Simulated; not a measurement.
# B2H4O2Cl2: results and run times by method

B2H4O2Cl2 (SMILES [OH2+][BH-](Cl)[O+]=[BH-]Cl) has 10 atoms, and is taken here as neutral and with spin multiplicity 1. A run at the r²SCAN-D4/def2-SVP level (112 basis functions) needed 2.4 s, on 2 threads of an Arm Neoverse V1. Every run below took under ten seconds.

Neighbour distances: B–Cl 1.79 to 1.80 Å, B–O 1.29 to 1.68 Å, O–H 0.97 to 1.00 Å, B–H 1.17 to 1.18 Å. Single points, computed with an electronic-structure code. Each run used 2 threads of an Arm Neoverse V1.

| Method | Basis | Energy (hartree) | HOMO–LUMO gap (eV) | Wall time | Notes |
| --- | --- | --- | --- | --- | --- |
| r²SCAN-D4 | def2-SVP (112 functions) | −1122.52855 | 5.95 | 2.4 s | no search from other starts |
| HF | STO-3G (42 functions) | −1108.13487 | – | 0.22 s |  |

No ratio is drawn from the two times, since the runs differ in settings.

The r²SCAN-D4/def2-SVP run was launched with `dft run input.yaml --threads 2 --pin off --max-ram 5220MiB --events-out events.jsonl --progress --plain --runs-dir runs`.

Times are wall-clock times, each measured once on a shared host, where other jobs can slow it. The times of the program are those of a development build of December 2026. Unless noted, its times include a search for a lower state from other starts. The results hold for the settings shown, and need not be converged.
